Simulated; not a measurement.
# What PBE and CCSD(T) cost for CH4GeSi

CH4GeSi (SMILES [SiH]#[C][GeH3]) has 7 atoms, and is taken here as neutral and with spin multiplicity 1. A run at the CCSD(T)/def2-TZVPP level (177 basis functions) finished in 47 s, on 2 threads of an Arm Neoverse V2.

Neighbour distances: Ge–C 1.91 Å, Si–C 1.64 Å, Ge–H 1.54 Å, Si–H 1.48 Å. Single points, computed with an electronic-structure code. Settings: def2-TZVPP (177 functions). Hardware for each run: 2 threads of an Arm Neoverse V2.
- PBE-D4: 1.6 s; energy −2406.36582 hartree
- r²SCAN-D4: 3.4 s; energy −2406.81880 hartree
- B3LYP-D4: 2.6 s; energy −2406.95886 hartree
- PBE0-D4: 2.5 s; energy −2406.44218 hartree, HOMO–LUMO gap 3.72 eV
- ωB97M-V: 8.5 s; energy −2406.71033 hartree
- CCSD(T) (15 frozen orbitals): 47 s; energy −2404.95379 hartree, correlation energy −0.59958 hartree

With matching settings and hardware, r²SCAN-D4 took about 2.2 times as long as PBE-D4, ωB97M-V about 5.5 times and CCSD(T) about 30 times.

The CCSD(T) run was launched with `dft run in.yaml --threads 2 --pin off --events-out ev --progress --plain --max-ram 4352MiB`.

Times are wall-clock times, each measured once on a shared host, where other jobs can slow it. The program was a development build of December 2026, and later builds may differ in speed. Unless noted, its times include a search for a lower state from other starts. The results hold for the settings shown, and need not be converged.
